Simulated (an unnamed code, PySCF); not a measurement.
# The cost of calculations on C4H12OSi

C4H12OSi (SMILES COCC(C)[SiH3]) has 18 atoms, and is taken here as neutral and with spin multiplicity 1. A run at the CCSD(T)/def2-SVP level (148 basis functions) needed 2.7 min in the unnamed code, on 2 threads of an AMD EPYC (Zen 3).

Neighbour distances include: Si–C 1.91 Å, C–O 1.40 to 1.41 Å, C–C 1.52 Å, Si–H 1.46 to 1.47 Å. NMR calculations with field gradients, run with PySCF 2.14.0 (with in-house routines). Settings: density fitting. Each run used 1 thread of an Arm Neoverse V1.

| Method | Basis | Mean C shielding (ppm) | Mean H shielding (ppm) | HOMO–LUMO gap (eV) | Notes |
| --- | --- | --- | --- | --- | --- |
| PW91 | 6-31G (82 functions) | 150.5 | 30.00 | 6.61 | also fields on a grid |
| PBE0 | pcSseg-1 (169 functions) | 141.2 | 28.93 | 8.78 |  |

Another geometry was used too. Neighbour distances include: Si–C 1.90 Å, C–O 1.39 to 1.40 Å, C–C 1.52 to 1.53 Å, Si–H 1.49 to 1.50 Å. Single points, computed with the unnamed code. Each one ran with 2 threads of an AMD EPYC (Zen 3).

| Method | Basis | Energy (hartree) | Correlation energy (hartree) | Wall time | Notes |
| --- | --- | --- | --- | --- | --- |
| MP2 | def2-TZVPP (365 functions) | −523.40456 | −1.07062 | 65 s | 10 frozen orbitals |
| CCSD(T) | def2-SVP (148 functions) | −522.94288 | −0.97247 | 2.7 min | 10 frozen orbitals |

No cost ratio is given, since the runs differ in settings.

Neighbour distances include: Si–C 1.91 Å, C–O 1.40 to 1.41 Å, C–C 1.52 Å, Si–H 1.46 to 1.47 Å. Single point, computed with the unnamed code. Settings: def2-SVP (148 functions); no search from other starts. r²SCAN-D4 took 8.1 s on 2 threads of an AMD EPYC (Zen 3). Result: energy −523.90661 hartree, HOMO–LUMO gap 7.31 eV.

The CCSD(T)/def2-SVP run was launched with `dft run input.yaml --threads 2 --pin off --max-ram 5220MiB --events-out events.jsonl --progress --plain --runs-dir runs`.

Times are wall-clock times, each measured once on a shared host, where other jobs can slow it. The times of the unnamed code are those of a development build of December 2026. Unless noted, its times include a search for a lower state from other starts. The results hold for the settings shown, and need not be converged.
